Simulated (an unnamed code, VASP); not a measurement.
# How long does HSE06 take for InGa11As11P?

The system is an interface cell of composition InGa11As11P. A run at the HSE06 level (24 atoms, 4×4×1 k mesh) took 45 s in the unnamed code, on one NVIDIA GB300 GPU and 8 threads of an Arm Neoverse V2.

Cell: 24 atoms, edges of 4.002, 4.002 and 34.129 Å, angles of 90°. Single point with forces, populations and analysis of states, run with the unnamed code. Settings: plane waves to 420 eV with PAW; a 4×4×1 k mesh; no spin polarisation. HSE06 took 45 s on one NVIDIA GB300 GPU and 8 threads of an Arm Neoverse V2. Result: gap 1.36 eV, largest force 0.028 eV/Å.

The cell is the same as above. Single point with forces and stress, run with VASP 6.6.1. Settings: plane waves to 400 eV with PAW (As, Ga_d, In_d, P); a 6×6×1 k mesh; no spin polarisation; PBEsol. Result: gap 0.40 eV, largest force 0.018 eV/Å.

The HSE06 run was launched with `dft run in.yaml --threads 8 --pin off --max-ram 118750MiB --runs-dir r --events-out ev --progress --plain --backend cuda --devices 0,`.

Each time is the wall time of a single run on a shared host, where other jobs can slow it. Other jobs may have used the GPU too. The times of the unnamed code are those of a development build of December 2026. Gaps lie between the cell's highest filled and lowest empty level on the k mesh. Results belong to these settings; their convergence is not shown here.
